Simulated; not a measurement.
# Timings for CHBCl: PBE, CCSD(T) and more

CHBCl has 4 atoms, and is taken here with a charge of −1 and with spin multiplicity 1. A run at the CCSD(T)/def2-TZVPPD level (142 basis functions) took 22 s, on 2 threads of an Arm Neoverse V1. Every run below took under a minute.

Neighbour distances: B–Cl 1.71 Å, B–C 1.40 Å. No bond of normal length joins CBCl and H, which come within 1.68 Å. Single points, computed with an electronic-structure code. Settings: def2-TZVPPD (142 functions). Hardware for each run: 2 threads of an Arm Neoverse V1.

| Method | Energy (hartree) | Correlation energy (hartree) | HOMO–LUMO gap (eV) | Wall time | Notes |
| --- | --- | --- | --- | --- | --- |
| PBE-D4 | −523.30945 | – | – | 2.2 s |  |
| r²SCAN-D4 | −523.50143 | – | – | 4.3 s |  |
| B3LYP-D4 | −523.59947 | – | – | 2.1 s |  |
| PBE0-D4 | −523.32859 | – | 1.97 | 2.0 s |  |
| ωB97M-V | −523.50136 | – | – | 15 s |  |
| CCSD(T) | −522.93274 | −0.55979 | – | 22 s | 7 frozen orbitals |

At the same numerical settings on the same kind of machine, r²SCAN-D4 took about 2.0 times as long as PBE-D4, ωB97M-V about 6.6 times and CCSD(T) about 10 times. The T1 diagnostic reaches 0.055, so coupled cluster is less dependable here than usual.

The CCSD(T) run was launched with `dft run in.yaml --threads 2 --pin off --events-out ev --progress --plain --max-ram 4352MiB`.

Each time is the wall time of a single run on a host shared with other jobs, which makes it rough. The times of the program are those of a development build of December 2026. Unless noted, its times include a search for a lower state from other starts. Results belong to these settings; their convergence is not shown here.
